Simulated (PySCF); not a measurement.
# How long does PBE0 take for C7H7N?

C7H7N (SMILES C=CC1=C(CC#N)C1) has 15 atoms, and is taken here as neutral and with spin multiplicity 1. An NMR calculation at the PBE0/pcSseg-1 level (171 basis functions) took 28 s in PySCF, on 1 thread of an Intel Xeon at 2.6 GHz. Every run below took under a minute.

Neighbour distances: C–N 1.14 Å, C–C 1.31 to 1.51 Å, C–H 1.08 to 1.10 Å. NMR calculations with field gradients, run with PySCF 2.14.0 (with in-house routines). Settings: density fitting. Each run used 1 thread of an Intel Xeon at 2.6 GHz.
- B97-D (6-31++G**, 186 functions; continuum solvent, chloroform; also a triplet excitation): 26 s; mean C shielding 110.9 ppm, mean H shielding 27.71 ppm, HOMO–LUMO gap 3.60 eV
- PBE0 (pcSseg-1, 171 functions; also fields on a grid): 28 s; mean C shielding 93.8 ppm, mean H shielding 27.60 ppm, HOMO–LUMO gap 5.50 eV

No ratio is drawn from the two times, since the runs differ in settings.

Each time is the wall time of a single run on a host shared with other jobs, which makes it rough. The results hold for the settings shown, and need not be converged.
